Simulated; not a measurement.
What PBE0 and CCSD(T) cost for CH2Cl3In

CH2Cl3In has 7 atoms, and is taken here as neutral and with spin multiplicity 1. A run at the CCSD(T)/def2-SVP level (104 basis functions) needed 5.1 s, on 2 threads of an Intel Xeon 6975P-C (Granite Rapids).

Neighbour distances include: In–Cl 2.35 to 3.02 Å, In–C 2.19 Å, C–Cl 1.77 to 1.83 Å, In–H 1.71 Å. Single points, run with an electronic-structure code. Settings: core potential. Each one ran with 2 threads of an Intel Xeon 6975P-C (Granite Rapids).

Method   Basis                       Energy (hartree)  Correlation energy (hartree)  HOMO–LUMO gap (eV)  Dipole (D)  Wall time  Notes
PBE0     def2-TZVPD (249 functions)  −1609.63114       –                             5.80                3.59        7.5 s      also forces
MP2      def2-TZVPP (235 functions)  −1607.83964       −1.02038                      –                   –           4.5 s      20 frozen orbitals
CCSD(T)  def2-SVP (104 functions)    −1606.98361       −0.69293                      –                   –           5.1 s      20 frozen orbitals

No ratio to PBE0/def2-TZVPD is drawn for MP2/def2-TZVPP or CCSD(T)/def2-SVP, since the runs differ in settings.

The CCSD(T)/def2-SVP run was launched with:
    dft run input.yaml --threads 2 --pin off --max-ram 4350MiB --events-out events.jsonl --progress --plain --runs-dir runs

Times are wall-clock times, each measured once on a shared host, where other jobs can slow it. The program was a development build of December 2026, and later builds may differ in speed. Unless noted, its times include a search for a lower state from other starts. Results belong to these settings; their convergence is not shown here.
